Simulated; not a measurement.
# What PBE and r²SCAN cost for Au2Br

The system is a crystal of composition Au2Br. A run at the r²SCAN level (6 atoms, 8×8×4 k mesh) took 58 s, on 1 thread of an Intel Xeon Platinum 8259CL (Cascade Lake). Every run below took under five minutes.

Starting cell: 6 atoms, space group Pmma, edges of 4.077, 4.064 and 9.280 Å, angles of 90°, 25.63 Å³ per atom. Relaxation of cell and atoms, run with an electronic-structure code. Further output: fields on a grid. Settings: plane waves to 420 eV with PAW; an 8×8×4 k mesh; no spin polarisation. PBE took 4.2 min on 1 thread of an Intel Xeon Platinum 8259CL (Cascade Lake). Result: relaxed volume 26.24 Å³/atom, no gap.

Another cell: 6 atoms, space group Pmma, edges of 4.116, 4.032 and 9.487 Å, angles of 90°, 26.24 Å³ per atom. Single point with forces and stress, run with an electronic-structure code. Settings: plane waves to 500 eV with PAW; an 8×8×4 k mesh; no spin polarisation. r²SCAN took 58 s on 1 thread of an Intel Xeon Platinum 8259CL (Cascade Lake). Result: no gap, pressure −1.9 GPa, largest force 0.166 eV/Å.

The r²SCAN run was launched with `dft run input.yaml --threads 1 --pin off --max-ram 2560MiB --backend cpu --events-out ev --progress --plain --runs-dir out`.

Each time is the wall time of a single run on a host shared with other jobs, which makes it rough. The program was a development build of December 2026, and later builds may differ in speed. The results hold for the settings shown, and need not be converged.
